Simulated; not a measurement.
# What PBE and RPA@PBE cost for Ta3B3

Ta3B3 has 6 atoms, and is taken here as neutral and with spin multiplicity 1. A run at the RPA@PBE/def2-TZVP level (213 basis functions) needed 22 s, on 4 threads of an Arm Neoverse V2, building on an earlier run.

Neighbour distances: Ta–Ta 2.30 to 4.14 Å, Ta–B 2.04 to 2.32 Å, B–B 1.53 to 1.62 Å. Single points, run with an electronic-structure code. Settings: def2-TZVP (213 functions); no search from other starts; core potential; started from an earlier run. Each run used 4 threads of an Arm Neoverse V2.

| Method | Energy (hartree) | Correlation energy (hartree) | HOMO–LUMO gap (eV) | Dipole (D) | Wall time | Notes |
| --- | --- | --- | --- | --- | --- | --- |
| PBE-D4 | −245.34226 | – | 0.41 | – | 3.8 s |  |
| r²SCAN-D4 | −245.34565 | – | 0.43 | – | 8.5 s |  |
| HF | −242.76196 | – | 5.45 | – | 8.5 s |  |
| PBE0-D4 | −245.16122 | – | 1.49 | – | 6.0 s |  |
| ωB97M-V | −244.94304 | – | 4.85 | 5.84 | 68 s | also forces |
| MP2 | −244.22231 | −1.46035 | – | – | 7.0 s | 3 frozen orbitals |
| RPA@PBE | −244.68608 | −2.06465 | – | – | 22 s | 3 frozen orbitals |

No ratio to PBE-D4 is drawn for the higher levels, because of different settings or a start from an earlier run.

The RPA@PBE run was launched with `dft run in.yaml --threads 4 --pin off --events-out ev --progress --plain --max-ram 8704MiB`.

Times are wall-clock times, each measured once on a shared host, where other jobs can slow it. The program was a development build of December 2026, and later builds may differ in speed. Results belong to these settings; their convergence is not shown here.
